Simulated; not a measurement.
# What PBE and HSE06 cost for Ga32O47

The system is a supercell of composition Ga32O47 with a charge of −1 per cell. A run at the HSE06 level (79 atoms, 1×1×1 k mesh) needed 5.0 min, on 8 threads of an Intel Xeon Platinum 8259CL (Cascade Lake), building on an earlier run. Every run below took under ten minutes.

Cell: 79 atoms, edges of 10.798 Å, angles of 55.9°, 10.19 Å³ per atom. Single points with forces, computed with an electronic-structure code. Settings: spin-polarised; total moment held. Each run used 8 threads of an Intel Xeon Platinum 8259CL (Cascade Lake).

| Method | Basis | k mesh | Gap (eV) | Largest force (eV/Å) | Net moment (μB) | Wall time | Notes |
| --- | --- | --- | --- | --- | --- | --- | --- |
| PBE | PAW (an earlier set), 420 eV | 2×2×2 shifted | none | 0.560 | 1.00 | 2.2 min | started from an earlier run; also populations, field gradients and analysis of states |
| r²SCAN | PAW (an earlier set), 500 eV | 1×1×1 | 0.10 | 0.155 | 1.00 | 28 s |  |
| HSE06 | PAW (an earlier set), 420 eV | 1×1×1 | 0.35 | 0.195 | 1.00 | 5.0 min | started from an earlier run; also populations, field gradients and analysis of states |

No ratio to PBE is drawn for r²SCAN or HSE06, since the runs differ in settings. At one k point in this cell, the results of HSE06 may be off.

The HSE06 run was launched with `dft run input.yaml --threads 8 --pin off --max-ram 19783MiB --backend cpu --events-out ev --progress --plain --runs-dir out`.

Each time is the wall time of a single run on a shared host, where other jobs can slow it. The times of the program are those of a development build of December 2026. With spin, its times can include a search for a lower state. Gaps lie between the cell's highest filled and lowest empty level on the k mesh. The 1×1×1 mesh is coarse, and a denser one would cost more. The results hold for the settings shown, and need not be converged.
